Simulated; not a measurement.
# NbH2O: results and run times by method

NbH2O has 4 atoms, and is taken here as neutral and with spin multiplicity 2. A run at the RPA@PBE/def2-TZVPP level (115 basis functions) took 39 s, on one NVIDIA H100 GPU and 2 threads of an AMD EPYC 7R13 (Zen 3).

Neighbour distances: Nb–O 2.22 Å, O–H 0.97 Å. Single points, computed with an electronic-structure code. Settings: def2-TZVPP (115 functions); unrestricted; core potential.

| Method | Energy (hartree) | Correlation energy (hartree) | Dipole (D) | Wall time | Hardware | Notes |
| --- | --- | --- | --- | --- | --- | --- |
| PBE | −133.21497 | – | – | 14 s | 1 × NVIDIA H100 + 2 threads, AMD EPYC 7R13 (Zen 3) |  |
| r²SCAN | −133.27246 | – | 3.28 | 67 s | 1 × NVIDIA H100 + 2 threads, AMD EPYC 7R13 (Zen 3) | also forces |
| HF | −132.34249 | – | – | 56 s | 1 thread, AMD EPYC 7R13 (Zen 3) |  |
| B3LYP | −133.30731 | – | – | 25 s | 1 × NVIDIA H100 + 2 threads, AMD EPYC 7R13 (Zen 3) |  |
| ωB97M-V | −133.16107 | – | 3.35 | 97 s | 1 × NVIDIA H100 + 2 threads, AMD EPYC 7R13 (Zen 3) | also forces |
| ωB97X-V | −133.20078 | – | – | 68 s | 1 × NVIDIA H100 + 2 threads, AMD EPYC 7R13 (Zen 3) |  |
| B2PLYP | −133.06124 | – | – | 52 s | 1 × NVIDIA H100 + 2 threads, AMD EPYC 7R13 (Zen 3) | 5 frozen orbitals |
| RPA@PBE | −132.90425 | −0.59409 | – | 39 s | 1 × NVIDIA H100 + 2 threads, AMD EPYC 7R13 (Zen 3) | 5 frozen orbitals |

No ratio to PBE is drawn for the higher levels, because of different settings or searches for a lower state. ⟨S²⟩ of the unrestricted determinant reaches 2.42, against 0.75 for a pure spin state.

The RPA@PBE run was launched with `dft run in.yaml --threads 2 --pin off --events-out ev --progress --plain --max-ram 24576MiB --backend cuda --devices 0, --max-vram 18GiB`.

Times are wall-clock times, each measured once on a host shared with other jobs, which makes it rough. Other jobs may have used the GPU too. The times of the program are those of a development build of December 2026. Unless noted, its times include a search for a lower state from other starts. The results hold for the settings shown, and need not be converged.
